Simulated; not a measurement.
# The cost of calculations on C2H9GaOSi

C2H9GaOSi has 14 atoms, and is taken here with a charge of +1 and with spin multiplicity 2. A run at the CCSD(T)/def2-TZVPP level (309 basis functions) took 27 s, on one NVIDIA H100 GPU and 2 threads of an AMD EPYC 7R13 (Zen 3). Every run below took under a minute.

Neighbour distances include: Ga–O 1.80 Å, Ga–C 1.95 to 1.96 Å, Si–O 1.62 Å, Si–H 1.49 Å. Single points, computed with an electronic-structure code. Settings: unrestricted. Hardware for each run: one NVIDIA H100 GPU and 2 threads of an AMD EPYC 7R13 (Zen 3).

| Method | Basis | Energy (hartree) | Correlation energy (hartree) | Wall time | Notes |
| --- | --- | --- | --- | --- | --- |
| PBE-D4 | def2-TZVPP (309 functions) | −2370.37697 | – | 7.0 s |  |
| r²SCAN-D4 | def2-TZVPP (309 functions) | −2370.88931 | – | 9.5 s |  |
| B3LYP-D4 | def2-TZVPP (309 functions) | −2371.10321 | – | 6.5 s |  |
| PBE0-D4 | def2-TZVPP (309 functions) | −2370.44885 | – | 11 s |  |
| ωB97M-V | def2-TZVPP (309 functions) | −2370.78243 | – | 13 s |  |
| B2PLYP | def2-TZVPP (309 functions) | −2370.38576 | – | 10 s | 17 frozen orbitals |
| MP2 | def2-QZVPP (600 functions) | −2369.11361 | −1.21282 | 18 s | 17 frozen orbitals |
| CCSD(T) | def2-TZVPP (309 functions) | −2368.84993 | −1.00692 | 27 s | 17 frozen orbitals |

No ratio to PBE-D4/def2-TZVPP is drawn for the higher levels, because of different settings or searches for a lower state.

The CCSD(T)/def2-TZVPP run was launched with `dft run in.yaml --threads 2 --pin off --events-out ev --progress --plain --max-ram 22528MiB --backend cuda --devices 0, --max-vram 18GiB`.

Times are wall-clock times, each measured once on a host shared with other jobs, which makes it rough. Other jobs may have used the GPU too. The times of the program are those of a development build of December 2026. Unless noted, its times include a search for a lower state from other starts. The results hold for the settings shown, and need not be converged.
